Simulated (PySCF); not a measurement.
# What r²SCAN and CAM-B3LYP cost for DyHO2

DyHO2 has 4 atoms, and is taken here as neutral and with spin multiplicity 1. A run at the CAM-B3LYP level (66 basis functions) took 2.8 s in PySCF, on 2 threads of an AMD EPYC 7B13 (Zen 3), building on an earlier run. Every run below took under ten seconds.

Neighbour distances: Dy–O 1.83 to 2.06 Å, O–H 0.96 Å. Single points with forces, run with PySCF 2.14.0. Settings: Dy lcecp-1-SVP with ECP55, O def2-SVP, H def2-SVP (66 functions); density fitting; 9 f electrons in the core, outside the multiplicity; started from an earlier run. Hardware for each run: 2 threads of an AMD EPYC 7B13 (Zen 3).

| Method | Energy (hartree) | HOMO–LUMO gap (eV) | Dipole (D) | Wall time |
| --- | --- | --- | --- | --- |
| r²SCAN | −188.01879 | 2.84 | 5.94 | 3.4 s |
| CAM-B3LYP | −187.98959 | 6.10 | 6.39 | 2.8 s |

No cost ratio is given, because of a start from an earlier run.

The CAM-B3LYP run was launched with `OMP_NUM_THREADS=2 python run.py`.

Each time is the wall time of a single run on a shared host, where other jobs can slow it. The results hold for the settings shown, and need not be converged.
